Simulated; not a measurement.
# Timings for CH7OSbSi: HF and r²SCAN

CH7OSbSi (SMILES [SiH3]O[CH2][SbH2]) has 11 atoms, and is taken here as neutral and with spin multiplicity 1. A run at the r²SCAN-D4/def2-SVP level (107 basis functions) took 2.1 s, on 2 threads of an Arm Neoverse V1. Every run below took under ten seconds.

Neighbour distances include: C–Sb 2.18 Å, Si–O 1.62 Å, C–O 1.40 Å, Sb–H 1.70 to 1.71 Å. Single points, run with an electronic-structure code. Hardware for each run: 2 threads of an Arm Neoverse V1.

| Method | Basis | Energy (hartree) | Wall time | Notes |
| --- | --- | --- | --- | --- |
| r²SCAN-D4 | def2-SVP (107 functions) | −647.08090 | 2.1 s | no search from other starts; core potential |
| HF | STO-3G (53 functions) | −6652.28142 | 0.38 s |  |

No ratio is drawn from the two times, since the runs differ in settings.

The r²SCAN-D4/def2-SVP run was launched with `dft run input.yaml --threads 2 --pin off --max-ram 4350MiB --events-out events.jsonl --progress --plain --runs-dir runs`.

Each time is the wall time of a single run on a host shared with other jobs, which makes it rough. The program was a development build of December 2026, and later builds may differ in speed. Unless noted, its times include a search for a lower state from other starts. The results hold for the settings shown, and need not be converged.
